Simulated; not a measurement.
# Ge2Si2: results and run times by method

Ge2Si2 has 4 atoms, and is taken here with a charge of −1 and with spin multiplicity 2. A run at the PBE0-D4/def2-TZVPD level (194 basis functions) finished in 8.0 s, on 4 threads of an Arm Neoverse V2. Every run below took under a minute.

Neighbour distances: Ge–Si 2.38 to 2.39 Å, Si–Si 2.43 Å. Single points, run with an electronic-structure code. Settings: def2-TZVPD (194 functions); unrestricted; no search from other starts. Each one ran with 4 threads of an Arm Neoverse V2.
- PBE-D4 (started from an earlier run): 4.4 s; energy −4732.17449 hartree
- r²SCAN-D4 (started from an earlier run): 14 s; energy −4733.00501 hartree
- PBE0-D4: 8.0 s; energy −4732.31488 hartree

No ratio to PBE-D4 is drawn for r²SCAN-D4 or PBE0-D4, because of different settings or a start from an earlier run. The highest filled level lies above zero in at least one run, where the extra charge is then held only by the finite basis.

The PBE0-D4 run was launched with `dft run in.yaml --threads 4 --pin off --events-out ev --progress --plain --max-ram 4787MiB`.

Each time is the wall time of a single run on a shared host, where other jobs can slow it. The times of the program are those of a development build of December 2026. Results belong to these settings; their convergence is not shown here.
